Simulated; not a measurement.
What PBE and HSE06 cost for La2PN

The system is a crystal of composition La2PN. A run at the HSE06 level (4 atoms, 4×4×4 k mesh) needed 28 s, on 4 threads of an Arm Neoverse V1.

Cell: 4 atoms, space group R-3m, edges of 7.023 Å, angles of 33°, 22.91 Å³ per atom. Single points with forces and stress, computed with an electronic-structure code. Settings: plane waves to 420 eV with PAW; no spin polarisation. Each run used 4 threads of an Arm Neoverse V1.

Method  k mesh  Gap (eV)  Pressure (GPa)  Largest force (eV/Å)  Wall time
PBE     6×6×6   none      −0.2            0.031                 1.3 s
HSE06   4×4×4   0.12      −0.8            0.112                 28 s

No cost ratio is given, since the runs differ in settings.

The HSE06 run was launched with:
    dft run input.yaml --threads 4 --pin off --max-ram 3686MiB --backend cpu --events-out ev --progress --plain --runs-dir out

Each time is the wall time of a single run on a host shared with other jobs, which makes it rough. The program was a development build of December 2026, and later builds may differ in speed. Gaps are read on the k mesh, which can miss the band edges. Results belong to these settings; their convergence is not shown here.
